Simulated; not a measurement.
# How long does r²SCAN take for C2PSe?

C2PSe (SMILES [P]=C=C=[Se]) has 4 atoms, and is taken here as neutral and with spin multiplicity 2. A run at the r²SCAN-D4/def2-SVP level (78 basis functions) finished in 32 s, on 1 thread of an Intel Xeon at 2.5 GHz (Skylake/Cascade Lake).

Neighbour distances: C–Se 1.71 Å, C–P 1.62 Å, C–C 1.27 Å. Single points, run with an electronic-structure code. Settings: unrestricted. Each one ran with 1 thread of an Intel Xeon at 2.5 GHz (Skylake/Cascade Lake).
- r²SCAN-D4 (def2-SVP, 78 functions; no search from other starts): 32 s; energy −2818.49491 hartree
- HF (STO-3G, 37 functions): 32 s; energy −2785.20969 hartree

No cost ratio is given, since the runs differ in settings. ⟨S²⟩ of the unrestricted determinant reaches 2.03, against 0.75 for a pure spin state.

The r²SCAN-D4/def2-SVP run was launched with `dft run input.yaml --threads 1 --pin off --max-ram 2610MiB --events-out events.jsonl --progress --plain --runs-dir runs`.

Times are wall-clock times, each measured once on a shared host, where other jobs can slow it. The program was a development build of December 2026, and later builds may differ in speed. Unless noted, its times include a search for a lower state from other starts. The results hold for the settings shown, and need not be converged.
